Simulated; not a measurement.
# What PBE and CCSD(T) cost for CH4BLiSi

CH4BLiSi (SMILES [Li][B]=C[SiH3]) has 8 atoms, and is taken here as neutral and with spin multiplicity 1. A run at the CCSD(T)/def2-TZVPP level (179 basis functions) needed 30 s, on 2 threads of an Arm Neoverse V1. Every run below took under a minute.

Neighbour distances include: Si–C 1.84 Å, B–C 1.39 Å, Li–B 2.11 Å, Si–H 1.49 to 1.50 Å. Single points, computed with an electronic-structure code. Settings: def2-TZVPP (179 functions). Each run used 2 threads of an Arm Neoverse V1.
- PBE-D4: 2.2 s; energy −362.05913 hartree
- r²SCAN-D4: 4.2 s; energy −362.25643 hartree
- B3LYP-D4: 2.9 s; energy −362.37965 hartree
- PBE0-D4: 2.9 s; energy −362.10433 hartree, HOMO–LUMO gap 4.40 eV
- ωB97M-V: 9.5 s; energy −362.26628 hartree
- CCSD(T) (7 frozen orbitals): 30 s; energy −361.70954 hartree, correlation energy −0.48339 hartree

On like hardware and at like settings, r²SCAN-D4 took about 1.9 times as long as PBE-D4, ωB97M-V about 4.4 times and CCSD(T) about 14 times.

The CCSD(T) run was launched with `dft run in.yaml --threads 2 --pin off --events-out ev --progress --plain --max-ram 4352MiB`.

Each time is the wall time of a single run on a host shared with other jobs, which makes it rough. The times of the program are those of a development build of December 2026. Unless noted, its times include a search for a lower state from other starts. Results belong to these settings; their convergence is not shown here.
